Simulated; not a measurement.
# What PBE and PBE0 cost for InCl4

InCl4 has 5 atoms, and is taken here with a charge of −1 and with spin multiplicity 3, which need not be its ground state. A run at the PBE0-D4/def2-TZVPD level (240 basis functions) finished in 2.9 min, on 4 threads of an Intel Xeon at 2.5 GHz. Every run below took under five minutes.

Neighbour distances: In–Cl 2.43 Å. Single points, computed with an electronic-structure code. Settings: def2-TZVPD (240 functions); unrestricted; no search from other starts; core potential. Each one ran with 4 threads of an Intel Xeon at 2.5 GHz.
- PBE-D4 (started from an earlier run): 24 s; energy −2030.42634 hartree
- r²SCAN-D4 (started from an earlier run): 65 s; energy −2031.11210 hartree
- PBE0-D4: 2.9 min; energy −2030.54382 hartree

No ratio to PBE-D4 is drawn for r²SCAN-D4 or PBE0-D4, because of different settings or a start from an earlier run. The highest filled level lies above zero in at least one run, where the extra charge is then held only by the finite basis.

The PBE0-D4 run was launched with `dft run in.yaml --threads 4 --pin off --events-out ev --progress --plain --max-ram 3916MiB`.

Times are wall-clock times, each measured once on a shared host, where other jobs can slow it. The program was a development build of December 2026, and later builds may differ in speed. The results hold for the settings shown, and need not be converged.
